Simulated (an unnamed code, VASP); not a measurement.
# Timings for SnBr2: PBE, HSE06 and more

The system is a slab of composition SnBr2. A run at the HSE06 level (3 atoms, 6×6×1 k mesh) finished in 34 s in the unnamed code, on one NVIDIA H100 GPU and 2 threads of an AMD EPYC 7R13 (Zen 3).

Cell: 3 atoms, edges of 4.166, 4.166 and 30.434 Å, angles of 90°, 90° and 120°. Single points with forces, stress and bands on a path, computed with the unnamed code. Settings: no spin polarisation.

| Method | Basis | k mesh | Gap (eV) | Largest force (eV/Å) | Wall time | Hardware | Notes |
| --- | --- | --- | --- | --- | --- | --- | --- |
| PBE | PAW, 420 eV | 12×12×1 | 2.53 | 0.090 | 12 s | 2 threads, Arm Neoverse V1 |  |
| r²SCAN | PAW, 500 eV | 12×12×1 | 2.76 | 0.001 | 29 s | 2 threads, Arm Neoverse V1 |  |
| HF | PAW, 420 eV | 6×6×1 | 8.42 | 0.374 | 30 s | 1 × NVIDIA H100 + 2 threads, AMD EPYC 7R13 (Zen 3) |  |
| HSE06 | PAW, 420 eV | 6×6×1 | 3.23 | 0.054 | 34 s | 1 × NVIDIA H100 + 2 threads, AMD EPYC 7R13 (Zen 3) |  |
| PBE0 | PAW, 420 eV | 6×6×1 | 3.91 | 0.054 | 57 s | 1 × NVIDIA H100 + 2 threads, AMD EPYC 7R13 (Zen 3) | also fields on a grid |

No ratio to PBE is drawn for r²SCAN, HSE06 or PBE0, since the runs differ in hardware or settings. A busy host probably lengthened the runs of HF, HSE06 and PBE0.

Another structure of this composition, at the start: 3 atoms, edges of 4.385, 4.385 and 29.974 Å, angles of 90°, 90° and 120°. Relaxations of the atoms and part of the cell, run with the unnamed code. Settings: a 6×6×1 k mesh; no spin polarisation. Each one ran with one NVIDIA H100 GPU and 2 threads of an AMD EPYC 7R13 (Zen 3).

| Method | Basis | Gap (eV) | Wall time |
| --- | --- | --- | --- |
| PBEsol | PAW, 420 eV | 2.07 | 11 s |
| r²SCAN | PAW, 500 eV | 2.49 | 28 s |

No cost ratio is given, since the runs differ in settings.

Cell: 3 atoms, edges of 4.166, 4.166 and 30.434 Å, angles of 90°, 90° and 120°. Single points with forces and stress, computed with VASP 6.6.1. Settings: no spin polarisation.

| Method | Basis | k mesh | Gap (eV) | Largest force (eV/Å) | Hardware | Notes |
| --- | --- | --- | --- | --- | --- | --- |
| PBE | PAW (Br, Sn_d), 400 eV | 12×12×1 | 2.53 | 0.093 | 1 MPI rank, AMD EPYC (Zen 5) |  |
| r²SCAN | PAW (Br, Sn_d), 440 eV | 6×6×1 | 2.76 | 0.005 | 1 MPI rank, AMD EPYC (Zen 5) | also fields on a grid |
| HSE06 | PAW (Br, Sn_d), 400 eV | 6×6×1 | 3.23 | 0.056 | 1 MPI rank, Intel Xeon (Emerald Rapids) |  |

The starting cell is the same as just above. Relaxation of the atoms and part of the cell, run with the unnamed code. Further output: fields on a grid. Settings: plane waves to 420 eV with PAW; a 6×6×1 k mesh; no spin polarisation. HSE06 took 1.9 min on one NVIDIA H100 GPU and 2 threads of an AMD EPYC 7R13 (Zen 3). Result: gap 3.31 eV.

A busy host probably lengthened the run of HSE06.

Each step of the HSE06 (VASP) run was launched with `mpirun -np 1 vasp_std > vasp.out`.

Each time is the wall time of a single run on a shared host, where other jobs can slow it. Other jobs may have used the GPU too. The unnamed code was a development build of December 2026, and later builds may differ in speed. Gaps lie between the cell's highest filled and lowest empty level on the k mesh. Results belong to these settings; their convergence is not shown here.
